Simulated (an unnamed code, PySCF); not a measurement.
# C6H4NP at 6 levels of theory: results, times and hardware

C6H4NP (SMILES N#Cc1ccpcc1) has 12 atoms, and is taken here as neutral and with spin multiplicity 1. A run at the CCSD(T)/def2-SVP level (136 basis functions) finished in 40 s in the unnamed code, on 2 threads of an Arm Neoverse V2.

Neighbour distances: C–P 1.74 Å, C–N 1.15 Å, C–C 1.37 to 1.41 Å, C–H 1.08 Å. NMR calculations, run with PySCF 2.14.0 (with in-house routines). Settings: pcSseg-1 (163 functions); density fitting. Each run used 1 thread of an Arm Neoverse V1.

| Method | Mean C shielding (ppm) | Mean H shielding (ppm) | HOMO–LUMO gap (eV) | Notes |
| --- | --- | --- | --- | --- |
| OLYP | 47.2 | 22.82 | 3.53 | continuum solvent, chloroform |
| PW91 | 40.9 | 22.92 | 3.50 |  |
| PBE0 | 43.6 | 22.80 | 5.14 | also field gradients |

No ratio to OLYP is drawn for PBE0, since the runs differ in settings.

Another geometry was used too. Neighbour distances: C–P 1.75 Å, C–N 1.16 Å, C–C 1.39 to 1.44 Å, C–H 1.09 Å. Single points, run with the unnamed code. Each one ran with 2 threads of an Arm Neoverse V2.

| Method | Basis | Energy (hartree) | Correlation energy (hartree) | Wall time | Notes |
| --- | --- | --- | --- | --- | --- |
| MP2 | def2-TZVPP (315 functions) | −626.07192 | −1.26038 | 17 s | 12 frozen orbitals |
| CCSD(T) | def2-SVP (136 functions) | −625.50183 | −1.12512 | 40 s | 12 frozen orbitals |

No ratio is drawn from the two times, since the runs differ in settings.

Neighbour distances: C–P 1.74 Å, C–N 1.15 Å, C–C 1.37 to 1.41 Å, C–H 1.08 Å. Single point, run with the unnamed code. Settings: def2-SVP (136 functions); no search from other starts. r²SCAN-D4 took 2.6 s on 2 threads of an Arm Neoverse V2. Result: energy −626.61218 hartree, HOMO–LUMO gap 3.78 eV.

The CCSD(T)/def2-SVP run was launched with `dft run input.yaml --threads 2 --pin off --max-ram 5220MiB --events-out events.jsonl --progress --plain --runs-dir runs`.

Each time is the wall time of a single run on a shared host, where other jobs can slow it. The unnamed code was a development build of December 2026, and later builds may differ in speed. Unless noted, its times include a search for a lower state from other starts. The results hold for the settings shown, and need not be converged.
